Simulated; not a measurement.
The cost of calculations on GaSiPH2F2

GaSiPH2F2 has 7 atoms, and is taken here as neutral and with spin multiplicity 1. A run at the r²SCAN-D4/def2-SVP level (106 basis functions) needed 1.2 s, on 2 threads of an Intel Xeon 6975P-C (Granite Rapids).

Neighbour distances include: Ga–P 2.34 Å, Ga–Si 2.81 Å, Ga–F 1.78 to 1.79 Å, Si–P 2.30 Å. Single points, run with an electronic-structure code. Each one ran with 2 threads of an Intel Xeon 6975P-C (Granite Rapids).

Method     Basis                     Energy (hartree)  HOMO–LUMO gap (eV)  Wall time  Notes
r²SCAN-D4  def2-SVP (106 functions)  −2755.89563       2.05                1.2 s      no search from other starts
HF         STO-3G (48 functions)     −2720.58710       –                   0.22 s

No cost ratio is given, since the runs differ in settings.

The r²SCAN-D4/def2-SVP run was launched with:
    dft run input.yaml --threads 2 --pin off --max-ram 4350MiB --events-out events.jsonl --progress --plain --runs-dir runs

Times are wall-clock times, each measured once on a host shared with other jobs, which makes it rough. The times of the program are those of a development build of December 2026. Unless noted, its times include a search for a lower state from other starts. Results belong to these settings; their convergence is not shown here.
